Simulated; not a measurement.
# In3BiN2: results and run times by method

The system is a crystal of composition In3BiN2. A run at the r²SCAN level (6 atoms, 12×12×4 k mesh) took 43 s, on 1 thread of an Arm Neoverse V1. Every run below took under five minutes.

Cell: 6 atoms, space group P-3m1, edges of 3.397, 3.397 and 11.290 Å, angles of 90°, 90° and 120°, 18.80 Å³ per atom. Single points with forces and stress, computed with an electronic-structure code. Settings: a 12×12×4 k mesh; no spin polarisation. Each one ran with 1 thread of an Arm Neoverse V1.

| Method | Basis | Gap (eV) | Pressure (GPa) | Largest force (eV/Å) | Wall time | Notes |
| --- | --- | --- | --- | --- | --- | --- |
| PBE | PAW, 420 eV | none | 0.0 | 0.001 | 96 s | also bands on a path, DOS, Bader charges and populations |
| r²SCAN | PAW, 500 eV | none | −3.2 | 0.242 | 43 s |  |

No cost ratio is given, since the runs differ in settings.

The r²SCAN run was launched with `dft run input.yaml --threads 1 --pin off --max-ram 2560MiB --backend cpu --events-out ev --progress --plain --runs-dir out`.

Each time is the wall time of a single run on a host shared with other jobs, which makes it rough. The times of the program are those of a development build of December 2026. Results belong to these settings; their convergence is not shown here.
